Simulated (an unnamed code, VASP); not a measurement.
How long does HSE06 take for SrGa31O47?

The system is a supercell of composition SrGa31O47 with a charge of +1 per cell. A run at the HSE06 level (79 atoms, 1×1×1 k mesh) took 40 s in the unnamed code, on 8 threads of an AMD EPYC 9R45 (Zen 5), building on an earlier run.

Cell: 79 atoms, edges of 10.798 Å, angles of 55.9°, 10.19 Å³ per atom. Single points with forces, computed with the unnamed code. Settings: no spin polarisation. Each run used 8 threads of an AMD EPYC 9R45 (Zen 5).

Method  Basis                         k mesh         Gap (eV)  Largest force (eV/Å)  Wall time  Notes
PBE     PAW (an earlier set), 420 eV  2×2×2 shifted  2.55      0.077                 21 s       started from an earlier run; also populations and analysis of states
r²SCAN  PAW (an earlier set), 500 eV  1×1×1          2.78      0.289                 5.5 s
HSE06   PAW (an earlier set), 420 eV  1×1×1          3.87      0.427                 40 s       started from an earlier run; also populations and analysis of states

No ratio to PBE is drawn for r²SCAN or HSE06, since the runs differ in settings.

The cell is the same as above. Single point with forces and stress, run with VASP 6.6.1. Settings: plane waves to 580 eV with PAW (Ga_d, O, Sr_sv); a 1×1×1 k mesh; no spin polarisation. r²SCAN result: largest force 0.277 eV/Å.

The HSE06 run was launched with:
    dft run input.yaml --threads 8 --pin off --max-ram 19783MiB --backend cpu --events-out ev --progress --plain --runs-dir out

Times are wall-clock times, each measured once on a shared host, where other jobs can slow it. The times of the unnamed code are those of a development build of December 2026. Gaps lie between the cell's highest filled and lowest empty level on the k mesh. The 1×1×1 mesh is coarse, and a denser one would cost more. The results hold for the settings shown, and need not be converged.
